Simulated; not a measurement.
# What PBE and CCSD(T) cost for Mg3H12S3

Mg3H12S3 has 18 atoms, and is taken here as neutral and with spin multiplicity 1. A run at the CCSD(T)/def2-SVP level (168 basis functions) took 98 s, on 4 threads of an Arm Neoverse V2, building on an earlier run.

Neighbour distances: Mg–S 2.87 Å, S–H 1.35 Å, Mg–H 1.72 to 1.73 Å. Single points, run with an electronic-structure code. Hardware for each run: 4 threads of an Arm Neoverse V2.

| Method | Basis | Energy (hartree) | Correlation energy (hartree) | HOMO–LUMO gap (eV) | Wall time | Notes |
| --- | --- | --- | --- | --- | --- | --- |
| PBE-D4 | def2-TZVP (279 functions) | −1801.06039 | – | 3.36 | 3.9 s | no search from other starts; started from an earlier run |
| revPBE-D4 | def2-TZVP (279 functions) | −1801.65230 | – | 3.37 | 3.6 s | no search from other starts; started from an earlier run |
| r²SCAN-D4 | def2-TZVP (279 functions) | −1801.79911 | – | 3.80 | 8.0 s | no search from other starts; started from an earlier run |
| HF | def2-TZVP (279 functions) | −1798.34590 | – | 11.41 | 5.5 s | no search from other starts; started from an earlier run |
| LC-ωPBE | def2-TZVP (279 functions) | −1801.42171 | – | 10.44 | 5.5 s | no search from other starts; started from an earlier run |
| PBE0-D4 | def2-TZVP (279 functions) | −1801.22714 | – | 5.43 | 7.5 s | no search from other starts; started from an earlier run |
| ωB97X-V | def2-TZVP (279 functions) | −1801.68984 | – | 9.91 | 19 s | no search from other starts; started from an earlier run |
| PBE0-DH | 6-31G* (132 functions) | −1800.88635 | – | – | 9.5 s | 18 frozen orbitals; also forces |
| MP2 | def2-TZVP (279 functions) | −1799.54715 | −1.20122 | – | 7.0 s | 18 frozen orbitals; no search from other starts; started from an earlier run |
| RPA@PBE | def2-TZVP (279 functions) | −1800.36011 | −2.09117 | – | 12 s | 18 frozen orbitals; no search from other starts; started from an earlier run |
| CCSD(T) | def2-SVP (168 functions) | −1798.46460 | −0.74181 | – | 98 s | 18 frozen orbitals; no search from other starts; started from an earlier run |

No ratio to PBE-D4/def2-TZVP is drawn for the higher levels, because of different settings or a start from an earlier run.

The CCSD(T)/def2-SVP run was launched with `dft run in.yaml --threads 4 --pin off --events-out ev --progress --plain --max-ram 4787MiB`.

Each time is the wall time of a single run on a shared host, where other jobs can slow it. The program was a development build of December 2026, and later builds may differ in speed. Unless noted, its times include a search for a lower state from other starts. Results belong to these settings; their convergence is not shown here.
